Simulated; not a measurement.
# C3H7CuS: results and run times by method

C3H7CuS has 12 atoms, and is taken here as neutral and with spin multiplicity 3, which need not be its ground state. A run at the PBE0-D4/def2-TZVP level (217 basis functions) finished in 19 s, on 4 threads of an Arm Neoverse V1. Every run below took under a minute.

Neighbour distances include: Cu–S 2.13 Å, Cu–C 2.04 Å, C–S 1.84 Å, C–C 1.39 Å. Single points, run with an electronic-structure code. Settings: def2-TZVP (217 functions); unrestricted; no search from other starts. Each run used 4 threads of an Arm Neoverse V1.

| Method | Energy (hartree) | Wall time | Notes |
| --- | --- | --- | --- |
| PBE-D4 | −2156.65552 | 4.9 s | started from an earlier run |
| r²SCAN-D4 | −2157.11599 | 11 s | started from an earlier run |
| PBE0-D4 | −2156.69014 | 19 s |  |

No ratio to PBE-D4 is drawn for r²SCAN-D4 or PBE0-D4, because of different settings or a start from an earlier run.

The PBE0-D4 run was launched with `dft run in.yaml --threads 4 --pin off --events-out ev --progress --plain --max-ram 4787MiB`.

Each time is the wall time of a single run on a shared host, where other jobs can slow it. The times of the program are those of a development build of December 2026. The results hold for the settings shown, and need not be converged.
